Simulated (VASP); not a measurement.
# What PBE and r²SCAN cost for TiI

The system is a crystal of composition TiI. A run at the r²SCAN level (4 atoms, 10×10×5 k mesh) took 7.9 min in VASP, with 1 MPI rank on an Intel Xeon Platinum 8488C (Sapphire Rapids). Every run below took under ten minutes.

Starting cell: 4 atoms, space group P6_3/mmc, edges of 4.676, 4.676 and 5.069 Å, angles of 90°, 90° and 120°, 23.99 Å³ per atom. Relaxation of cell and atoms, run with VASP 6.6.1. Settings: plane waves to 500 eV with PAW (I, Ti_sv); a 12×12×10 k mesh; no spin polarisation. PBE took 8.2 min with 1 MPI rank on an AMD EPYC (Zen 5). Result: relaxed volume 23.97 Å³/atom, no gap.

Another cell: 4 atoms, space group P6_3/mmc, edges of 3.816, 3.816 and 7.470 Å, angles of 90°, 90° and 120°, 23.55 Å³ per atom. Single point with forces and stress, computed with VASP 6.6.1. Settings: plane waves to 520 eV with PAW (I, Ti_sv); a 10×10×5 k mesh; no spin polarisation. r²SCAN took 7.9 min with 1 MPI rank on an Intel Xeon Platinum 8488C (Sapphire Rapids). Result: no gap, pressure −0.9 GPa.

The time of r²SCAN includes a first step with PBE, which took 1.9 min. A busy host probably lengthened the run of r²SCAN.

Each step of the r²SCAN run was launched with `mpirun -np 1 vasp_std > vasp.out`.

Each time is the wall time of a single run on a host shared with other jobs, which makes it rough. Results belong to these settings; their convergence is not shown here.
